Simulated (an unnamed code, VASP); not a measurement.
# The cost of calculations on KCaZrCoO3F3

The system is an interface cell of composition KCaZrCoO3F3. A run at the r²SCAN level (10 atoms, 5×5×2 shifted k mesh) needed 9.4 min in VASP, with 1 MPI rank on an Intel Xeon Platinum 8488C (Sapphire Rapids).

Starting cell: 10 atoms, edges of 4.086, 4.100 and 8.915 Å, angles of 90.2°, 90.5° and 91.2°. Relaxation of cell and atoms, run with the unnamed code. Further output: DOS, populations and fields on a grid. Settings: plane waves to 420 eV with PAW; a 5×5×2 shifted k mesh; spin-polarised; started from an earlier run; PBE+U (U = 3.79 eV on Co). Result: gap 2.79 eV, net moment 3.00 μB.

The cell is the same as at the start above. Single point with forces, stress and fields on a grid, run with VASP 6.6.1. Settings: plane waves to 580 eV with PAW (Ca_sv, Co, F, K_sv, O, Zr_sv); a 5×5×2 shifted k mesh; no spin polarisation. r²SCAN took 9.4 min with 1 MPI rank on an Intel Xeon Platinum 8488C (Sapphire Rapids). Result: no gap, largest force 4.929 eV/Å.

The forces show that the atoms are well away from equilibrium. The time of r²SCAN includes a first step with PBE, which took 3.0 min.

Each step of the r²SCAN run was launched with `mpirun -np 1 vasp_std > vasp.out`.

Times are wall-clock times, each measured once on a host shared with other jobs, which makes it rough. The unnamed code was a development build of December 2026. Gaps lie between the cell's highest filled and lowest empty level on the k mesh. Results belong to these settings; their convergence is not shown here.
